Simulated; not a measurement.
# What PBE and r²SCAN cost for CrFeO3

The system is a crystal of composition CrFeO3. A run at the r²SCAN level (10 atoms, 4×4×4 k mesh) needed 49 s, on 2 threads of an Arm Neoverse V2. Every run below took under a minute.

Cell: 10 atoms, space group R-3, edges of 5.500 Å, angles of 55°, 10.39 Å³ per atom. Single points with forces and stress, run with an electronic-structure code. Settings: spin-polarised.
- PBE (plane waves to 420 eV with PAW; 6×6×6 mesh; also populations): 26 s on 1 thread of an Intel Xeon 6975P-C (Granite Rapids); no gap, pressure −6.7 GPa, largest force 1.308 eV/Å, net moment 13.08 μB
- r²SCAN (plane waves to 500 eV with PAW; 4×4×4 mesh): 49 s on 2 threads of an Arm Neoverse V2; gap 0.97 eV, pressure −9.5 GPa, net moment 0.00 μB

No ratio is drawn from the two times, since the runs differ in hardware and settings. The forces show that the atoms are well away from equilibrium.

The r²SCAN run was launched with `dft run input.yaml --threads 2 --pin off --max-ram 5120MiB --backend cpu --events-out ev --progress --plain --runs-dir out`.

Each time is the wall time of a single run on a host shared with other jobs, which makes it rough. The program was a development build of December 2026, and later builds may differ in speed. Gaps are read on the k mesh, which can miss the band edges. The results hold for the settings shown, and need not be converged.
